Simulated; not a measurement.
# How long does HSE06 take for LuYO3?

The system is a crystal of composition LuYO3. A run at the HSE06 level (5 atoms, 6×6×4 k mesh) needed 58 s, on 4 threads of an Intel Xeon Platinum 8488C (Sapphire Rapids). Every run below took under a minute.

Cell: 5 atoms, space group P3m1, edges of 3.611, 3.611 and 5.800 Å, angles of 90°, 90° and 120°, 13.10 Å³ per atom. Single points with forces, stress and bands on a path, run with an electronic-structure code. Settings: no spin polarisation. Each one ran with 4 threads of an Intel Xeon Platinum 8488C (Sapphire Rapids).
- PBE (plane waves to 420 eV with PAW; 12×12×4 mesh): 4.4 s; gap 4.23 eV, pressure 3.4 GPa, largest force 0.109 eV/Å
- r²SCAN (plane waves to 500 eV with PAW; 12×12×4 mesh): 6.4 s; gap 4.76 eV, pressure 0.0 GPa, largest force 0.001 eV/Å
- HSE06 (plane waves to 420 eV with PAW; 6×6×4 mesh): 58 s; gap 5.81 eV, pressure 0.1 GPa, largest force 0.149 eV/Å
- PBE0 (plane waves to 420 eV with PAW; 6×6×4 mesh; also fields on a grid): 59 s; gap 6.53 eV, pressure 0.2 GPa, largest force 0.150 eV/Å

No ratio to PBE is drawn for r²SCAN, HSE06 or PBE0, since the runs differ in settings.

Starting cell: 5 atoms, space group P3m1, edges of 3.632, 3.632 and 5.863 Å, angles of 90°, 90° and 120°, 13.40 Å³ per atom. Relaxations of cell and atoms, computed with an electronic-structure code. Settings: a 12×12×4 k mesh; no spin polarisation. Hardware for each run: 4 threads of an Arm Neoverse V2.
- PBEsol (plane waves to 420 eV with PAW): 36 s; relaxed volume 12.87 Å³/atom, gap 4.19 eV
- r²SCAN (plane waves to 500 eV with PAW): 48 s; relaxed volume 13.10 Å³/atom, gap 4.76 eV

No ratio is drawn from the two times, since the runs differ in settings.

The HSE06 run was launched with `dft run input.yaml --threads 4 --pin off --max-ram 6451MiB --backend cpu --events-out ev --progress --plain --runs-dir out`.

Each time is the wall time of a single run on a shared host, where other jobs can slow it. The program was a development build of December 2026, and later builds may differ in speed. Gaps are read on the k mesh, which can miss the band edges. Results belong to these settings; their convergence is not shown here.
